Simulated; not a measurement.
# Si2H3ClF at 6 levels of theory: results, times and hardware

Si2H3ClF has 7 atoms, and is taken here with a charge of +1 and with spin multiplicity 1. A run at the CCSD(T)/def2-TZVPP level (199 basis functions) finished in 65 s, on 2 threads of an Arm Neoverse V1.

Neighbour distances include: Si–Cl 2.39 Å, Si–Si 2.42 Å, Si–F 1.58 Å, Cl–H 1.29 Å. Single points, computed with an electronic-structure code. Settings: def2-TZVPP (199 functions). Hardware for each run: 2 threads of an Arm Neoverse V1.
- PBE-D4: 2.6 s; energy −1140.04053 hartree
- r²SCAN-D4: 5.5 s; energy −1140.48634 hartree
- B3LYP-D4: 3.4 s; energy −1140.68377 hartree
- PBE0-D4: 3.7 s; energy −1140.12708 hartree, HOMO–LUMO gap 3.67 eV
- ωB97M-V: 11 s; energy −1140.52741 hartree
- CCSD(T) (16 frozen orbitals): 65 s; energy −1139.08523 hartree, correlation energy −0.72691 hartree

At the same numerical settings on the same kind of machine, r²SCAN-D4 took about 2.2 times as long as PBE-D4, ωB97M-V about 4.3 times and CCSD(T) about 25 times.

The CCSD(T) run was launched with `dft run in.yaml --threads 2 --pin off --events-out ev --progress --plain --max-ram 4352MiB`.

Each time is the wall time of a single run on a host shared with other jobs, which makes it rough. The times of the program are those of a development build of December 2026. Unless noted, its times include a search for a lower state from other starts. The results hold for the settings shown, and need not be converged.
